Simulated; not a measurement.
# What PBE and CCSD(T) cost for BSiH3SO

BSiH3SO has 7 atoms, and is taken here as neutral and with spin multiplicity 1. A run at the CCSD(T)/def2-TZVPP level (188 basis functions) needed 43 s, on 2 threads of an Arm Neoverse V2. Every run below took under a minute.

Neighbour distances include: Si–S 2.19 Å, B–S 1.76 Å, B–O 1.21 Å, Si–H 1.52 Å. No bond of normal length joins BSiHSO and H2, which come within 2.13 Å. Single points, run with an electronic-structure code. Settings: def2-TZVPP (188 functions). Each one ran with 2 threads of an Arm Neoverse V2.
- PBE-D4: 1.9 s; energy −789.21215 hartree
- r²SCAN-D4: 4.2 s; energy −789.53350 hartree
- B3LYP-D4: 2.4 s; energy −789.69993 hartree
- PBE0-D4: 2.5 s; energy −789.26688 hartree, HOMO–LUMO gap 5.03 eV
- ωB97M-V: 8.5 s; energy −789.56837 hartree
- CCSD(T) (12 frozen orbitals): 43 s; energy −788.52443 hartree, correlation energy −0.69392 hartree

With matching settings and hardware, r²SCAN-D4 took about 2.2 times as long as PBE-D4, ωB97M-V about 4.5 times and CCSD(T) about 23 times.

The CCSD(T) run was launched with `dft run in.yaml --threads 2 --pin off --events-out ev --progress --plain --max-ram 4352MiB`.

Times are wall-clock times, each measured once on a shared host, where other jobs can slow it. The program was a development build of December 2026, and later builds may differ in speed. Unless noted, its times include a search for a lower state from other starts. Results belong to these settings; their convergence is not shown here.
